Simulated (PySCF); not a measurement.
# The cost of calculations on C3H9AlO

C3H9AlO (SMILES C[CH2][AlH][O]C) has 14 atoms, and is taken here as neutral and with spin multiplicity 1. An NMR calculation at the B3LYP/pcSseg-1 level (137 basis functions) finished in 10 s in PySCF, on 1 thread of an Arm Neoverse V1.

Neighbour distances include: Al–O 1.70 Å, Al–C 1.96 Å, C–O 1.39 Å, C–C 1.53 Å. NMR calculations, computed with PySCF 2.14.0 (with in-house routines). Settings: pcSseg-1 (137 functions); density fitting. Each run used 1 thread of an Arm Neoverse V1.

| Method | Mean C shielding (ppm) | Mean H shielding (ppm) | HOMO–LUMO gap (eV) | Wall time |
| --- | --- | --- | --- | --- |
| KT3 | 159.2 | 29.05 | 5.03 | 16 s |
| PBE | 157.2 | 28.85 | 4.89 | 15 s |
| B3LYP | 157.0 | 29.15 | 6.55 | 10 s |
| PBE0 | 163.0 | 29.05 | 6.96 | 9.9 s |
| mPW1PW91 | 162.0 | 29.12 | 6.99 | 12 s |

On like hardware and at like settings, PBE0 took about 0.65 times as long as PBE. A ratio under one can come from fewer iterations or a quieter host.

Each time is the wall time of a single run on a shared host, where other jobs can slow it. The results hold for the settings shown, and need not be converged.
